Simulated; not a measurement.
# CH6BNOSi: results and run times by method

CH6BNOSi (SMILES B[Si]1(O)CN1) has 11 atoms, and is taken here as neutral and with spin multiplicity 1. A run at the CCSD(T)/def2-TZVPP level (250 basis functions) took 2.1 min, on 4 threads of an Arm Neoverse V2. Every run below took under five minutes.

Neighbour distances include: Si–O 1.65 Å, Si–N 1.72 Å, Si–C 1.85 Å, B–Si 1.98 Å. Single points, computed with an electronic-structure code. Each run used 4 threads of an Arm Neoverse V2.

| Method | Basis | Energy (hartree) | Correlation energy (hartree) | HOMO–LUMO gap (eV) | Dipole (D) | Wall time | Notes |
| --- | --- | --- | --- | --- | --- | --- | --- |
| LDA | def2-TZVPP (250 functions) | −483.29086 | – | 1.83 | – | 1.1 s |  |
| BLYP-D4 | def2-TZVPP (250 functions) | −486.05602 | – | 1.95 | – | 1.7 s |  |
| B97M-V | def2-TZVPP (250 functions) | −486.01368 | – | 2.33 | – | 7.5 s |  |
| r²SCAN-D4 | def2-TZVPP (250 functions) | −485.97247 | – | 2.37 | 2.02 | 3.9 s | also forces |
| HSE06-D4 | def2-TZVPP (250 functions) | −485.74336 | – | 3.21 | – | 2.5 s |  |
| PBE0-D4 | def2-TZVPP (250 functions) | −485.76084 | – | 3.99 | – | 2.2 s |  |
| ωB97X-V | def2-TZVPP (250 functions) | −486.00040 | – | 8.43 | – | 6.0 s |  |
| PBE-QIDH | def2-TZVPP (250 functions) | −485.64002 | – | – | – | 4.9 s | 9 frozen orbitals |
| MP2 | def2-QZVPP (478 functions) | −485.27291 | −0.89011 | – | – | 19 s | 9 frozen orbitals |
| RPA@PBE | def2-TZVPP (250 functions) | −485.67289 | −1.37077 | – | – | 6.0 s | 9 frozen orbitals |
| CCSD(T) | def2-TZVPP (250 functions) | −485.26709 | −0.90305 | – | – | 2.1 min | 9 frozen orbitals |

On like hardware and at like settings, PBE-QIDH/def2-TZVPP took about 4.7 times as long as LDA/def2-TZVPP, RPA@PBE/def2-TZVPP about 5.7 times and CCSD(T)/def2-TZVPP about 120 times. No ratio to LDA/def2-TZVPP is drawn for r²SCAN-D4/def2-TZVPP or MP2/def2-QZVPP, since the runs differ in settings.

The CCSD(T)/def2-TZVPP run was launched with `dft run in.yaml --threads 4 --pin off --events-out ev --progress --plain --max-ram 10444MiB`.

Times are wall-clock times, each measured once on a host shared with other jobs, which makes it rough. The program was a development build of December 2026, and later builds may differ in speed. Unless noted, its times include a search for a lower state from other starts. Results belong to these settings; their convergence is not shown here.
